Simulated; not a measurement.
# CHGeO2 at 3 levels of theory: results, times and hardware

CHGeO2 (SMILES O=C[O+]=[Ge]) has 5 atoms, and is taken here with a charge of +1 and with spin multiplicity 1. A run at the CCSD(T)/def2-TZVPP level (155 basis functions) took 62 s, on 1 thread of an Arm Neoverse V2. Every run below took under five minutes.

Neighbour distances: Ge–O 1.72 Å, C–O 1.18 to 1.47 Å, C–H 1.11 Å. Single points, computed with an electronic-structure code. Each one ran with 1 thread of an Arm Neoverse V2.

| Method | Basis | Energy (hartree) | Correlation energy (hartree) | HOMO–LUMO gap (eV) | Wall time | Notes |
| --- | --- | --- | --- | --- | --- | --- |
| PBE0 | def2-TZVPD (180 functions) | −2265.48638 | – | 5.17 | 6.9 s | also forces |
| CCSD(T) | def2-TZVPP (155 functions) | −2264.21786 | −0.85232 | – | 62 s | 12 frozen orbitals |

No cost ratio is given, since the runs differ in settings.

Another geometry was used too. Neighbour distances: Ge–O 1.65 Å, C–O 1.15 to 1.50 Å, C–H 1.09 Å. Single point, run with an electronic-structure code. Settings: def2-SVP (79 functions); no search from other starts. r²SCAN-D4 took 1.6 s on 1 thread of an Arm Neoverse V2. Result: energy −2265.36337 hartree.

The CCSD(T)/def2-TZVPP run was launched with `dft run input.yaml --threads 1 --pin off --max-ram 2610MiB --events-out events.jsonl --progress --plain --runs-dir runs`.

Times are wall-clock times, each measured once on a host shared with other jobs, which makes it rough. The program was a development build of December 2026, and later builds may differ in speed. Unless noted, its times include a search for a lower state from other starts. Results belong to these settings; their convergence is not shown here.
